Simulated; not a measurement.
# Timings for CH4AlF2Sn: HF and r²SCAN

CH4AlF2Sn has 9 atoms, and is taken here with a charge of +1 and with spin multiplicity 1. A run at the r²SCAN-D4/def2-SVP level (106 basis functions) took 1.7 s, on 2 threads of an Intel Xeon Platinum 8375C (Ice Lake).

Neighbour distances: Sn–C 2.23 Å, Al–F 1.63 to 1.71 Å, Al–H 1.48 Å, C–H 1.11 Å. No bond of normal length joins CH3Sn and AlHF2, which come within 2.61 Å. Single points, computed with an electronic-structure code. Hardware for each run: 2 threads of an Intel Xeon Platinum 8375C (Ice Lake).

| Method | Basis | Energy (hartree) | HOMO–LUMO gap (eV) | Wall time | Notes |
| --- | --- | --- | --- | --- | --- |
| r²SCAN-D4 | def2-SVP (106 functions) | −696.48093 | 2.67 | 1.7 s | no search from other starts; core potential |
| HF | STO-3G (55 functions) | −6438.05085 | – | 0.65 s |  |

No cost ratio is given, since the runs differ in settings.

The r²SCAN-D4/def2-SVP run was launched with `dft run input.yaml --threads 2 --pin off --max-ram 4350MiB --events-out events.jsonl --progress --plain --runs-dir runs`.

Times are wall-clock times, each measured once on a shared host, where other jobs can slow it. The program was a development build of December 2026, and later builds may differ in speed. Unless noted, its times include a search for a lower state from other starts. Results belong to these settings; their convergence is not shown here.
